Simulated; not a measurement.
The cost of calculations on C2H10InN

C2H10InN (SMILES [CH3][InH-]([CH3])[NH3+]) has 14 atoms, and is taken here as neutral and with spin multiplicity 3, which need not be its ground state. A run at the PBE0/def2-TZVPD level (257 basis functions) took 91 s, on 2 threads of an Arm Neoverse V2. Every run below took under five minutes.

Neighbour distances include: In–N 2.42 Å, In–C 2.18 Å, In–H 1.75 Å, N–H 1.02 Å. Single point, computed with an electronic-structure code. Settings: def2-TZVPD (257 functions); unrestricted; core potential. PBE0 took 91 s on 2 threads of an Arm Neoverse V2. Result: energy −326.80795 hartree.

Another geometry was used too. Neighbour distances include: In–N 2.45 Å, In–C 2.22 Å, In–H 1.74 Å, N–H 1.01 to 1.02 Å. Single point, computed with an electronic-structure code. Settings: def2-SVP (118 functions); unrestricted; no search from other starts; core potential. r²SCAN-D4 took 12 s on 2 threads of an AMD EPYC 7R43 (Zen 3). Result: energy −326.78927 hartree.

The PBE0/def2-TZVPD run was launched with:
    dft run input.yaml --threads 2 --pin off --max-ram 5220MiB --events-out events.jsonl --progress --plain --runs-dir runs

Times are wall-clock times, each measured once on a host shared with other jobs, which makes it rough. The program was a development build of December 2026, and later builds may differ in speed. Unless noted, its times include a search for a lower state from other starts. Results belong to these settings; their convergence is not shown here.
